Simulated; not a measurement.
# Timings for C12H34P4Ru: PBE, MP2 and more

C12H34P4Ru has 51 atoms, and is taken here as neutral and with spin multiplicity 1. A run at the MP2/def2-TZVP level (764 basis functions) took 13 s, on one NVIDIA H100 GPU and 4 threads of an AMD EPYC 7R13 (Zen 3), building on an earlier run. Every run below took under a minute.

Neighbour distances: Ru–P 2.29 to 2.30 Å, Ru–C 2.20 to 2.25 Å, C–P 1.85 to 1.88 Å, C–H 1.11 to 1.12 Å. Single points, run with an electronic-structure code. Settings: no search from other starts. Hardware for each run: one NVIDIA H100 GPU and 4 threads of an AMD EPYC 7R13 (Zen 3).
- PBE-D4 (def2-TZVP, 764 functions; density fitting; core potential; started from an earlier run; also forces): 7.0 s; energy −1937.19715 hartree, HOMO–LUMO gap 3.28 eV, dipole 0.54 D
- r²SCAN-D4 (def2-TZVP, 764 functions; density fitting; core potential; started from an earlier run): 7.5 s; energy −1938.08364 hartree, HOMO–LUMO gap 3.75 eV
- HF (STO-3G, 157 functions): 6.0 s; energy −6214.06691 hartree, HOMO–LUMO gap 12.75 eV
- HSE06-D4 (def2-TZVP, 764 functions; density fitting; core potential; started from an earlier run): 7.0 s; energy −1937.28549 hartree, HOMO–LUMO gap 4.52 eV
- PBE0-D4 (def2-TZVP, 764 functions; density fitting; core potential; started from an earlier run): 8.0 s; energy −1937.34904 hartree, HOMO–LUMO gap 5.28 eV
- MP2 (def2-TZVP, 764 functions; 32 frozen orbitals; core potential; started from an earlier run): 13 s; energy −1934.83845 hartree, correlation energy −3.36145 hartree

No ratio to PBE-D4/def2-TZVP is drawn for the higher levels, since the runs differ in settings.

The MP2/def2-TZVP run was launched with `dft run in.yaml --threads 4 --pin off --events-out ev --progress --plain --max-ram 66560MiB --backend cuda --devices 0, --max-vram 37GiB`.

Times are wall-clock times, each measured once on a shared host, where other jobs can slow it. Other jobs may have used the GPU too. The program was a development build of December 2026, and later builds may differ in speed. The results hold for the settings shown, and need not be converged.
